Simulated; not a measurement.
# The cost of calculations on C4H12HfO4

C4H12HfO4 has 21 atoms, and is taken here as neutral and with spin multiplicity 1. A run at the CCSD(T)/def2-TZVPP level finished in 34 s, on one NVIDIA H100 GPU and 4 threads of an AMD EPYC 7R13 (Zen 3). Every run below took under a minute.

Neighbour distances: Hf–O 1.90 to 1.99 Å, C–C 1.42 to 1.49 Å, O–H 0.95 to 0.96 Å, C–H 1.09 to 1.26 Å. No bond of normal length joins HfH3O4 and C4H9, which come within 1.41 Å. The geometry comes from a search for a transition state. Single points, run with an electronic-structure code. Settings: def2-TZVPP; core potential. Each one ran with one NVIDIA H100 GPU and 4 threads of an AMD EPYC 7R13 (Zen 3).

| Method | Energy (hartree) | Dipole (D) | Wall time | Notes |
| --- | --- | --- | --- | --- |
| PBE-D4 | −508.45594 | 2.76 | 2.4 s | also forces |
| r²SCAN-D4 | −508.74270 | 2.96 | 2.9 s | also forces |
| B3LYP-D4 | −509.01015 | 3.03 | 2.4 s | also forces |
| PBE0-D4 | −508.43067 | 3.06 | 2.9 s | also forces |
| ωB97M-V | −508.69369 | 3.15 | 3.6 s | also forces |
| PBE-QIDH | −508.27657 | – | 2.9 s |  |
| MP2 | −507.76535 | – | 2.7 s |  |
| CCSD(T) | −507.88128 | – | 34 s |  |

No ratio to PBE-D4 is drawn for the higher levels, because of different settings or a GPU on a shared host.

Each time is the wall time of a single run on a host shared with other jobs, which makes it rough. Other jobs may have used the GPU too. The times of the program are those of a development build of December 2026. Unless noted, its times include a search for a lower state from other starts. The results hold for the settings shown, and need not be converged.
